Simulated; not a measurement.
# C8H4Ge at 11 levels of theory: results, times and hardware

C8H4Ge (SMILES C#[C][Ge]([C]#C)([C]#C)[C]#C) has 13 atoms, and is taken here as neutral and with spin multiplicity 1. A run at the CCSD(T)/def2-TZVPP level (352 basis functions) took 44 s, on one NVIDIA H100 GPU and 2 threads of an AMD EPYC 7R13 (Zen 3). Every run below took under a minute.

Neighbour distances: Ge–C 1.89 Å, C–C 1.20 Å, C–H 1.07 Å. Single points, computed with an electronic-structure code. Each one ran with one NVIDIA H100 GPU and 2 threads of an AMD EPYC 7R13 (Zen 3).

| Method | Basis | Energy (hartree) | Correlation energy (hartree) | HOMO–LUMO gap (eV) | Wall time | Notes |
| --- | --- | --- | --- | --- | --- | --- |
| LDA | def2-TZVPP (352 functions) | −2378.09304 | – | 5.56 | 2.7 s |  |
| revPBE-D4 | def2-TZVPP (352 functions) | −2383.89969 | – | 5.63 | 2.9 s |  |
| B97M-V | def2-TZVPP (352 functions) | −2383.73389 | – | 6.06 | 4.5 s |  |
| r²SCAN-D4 | def2-TZVPP (352 functions) | −2383.91263 | – | 6.03 | 3.7 s | also forces |
| HSE06-D4 | def2-TZVPP (352 functions) | −2383.44939 | – | 6.96 | 4.9 s |  |
| PBE0-D4 | def2-TZVPP (352 functions) | −2383.46670 | – | 7.74 | 3.6 s |  |
| r²SCANh-D4 | def2-TZVPP (352 functions) | −2383.88723 | – | 6.82 | 3.5 s |  |
| B2PLYP | def2-TZVPP (352 functions) | −2383.49295 | – | – | 5.5 s | 17 frozen orbitals |
| MP2 | def2-QZVPP (665 functions) | −2382.34155 | −1.76453 | – | 15 s | 17 frozen orbitals |
| RPA@PBE | def2-TZVPP (352 functions) | −2382.65265 | −2.22229 | – | 5.5 s | 17 frozen orbitals |
| CCSD(T) | def2-TZVPP (352 functions) | −2382.05122 | −1.52691 | – | 44 s | 17 frozen orbitals |

No ratio to LDA/def2-TZVPP is drawn for the higher levels, because of different settings or a GPU on a shared host.

The CCSD(T)/def2-TZVPP run was launched with `dft run in.yaml --threads 2 --pin off --events-out ev --progress --plain --max-ram 22528MiB --backend cuda --devices 0, --max-vram 18GiB`.

Each time is the wall time of a single run on a host shared with other jobs, which makes it rough. Other jobs may have used the GPU too. The times of the program are those of a development build of December 2026. Unless noted, its times include a search for a lower state from other starts. Results belong to these settings; their convergence is not shown here.
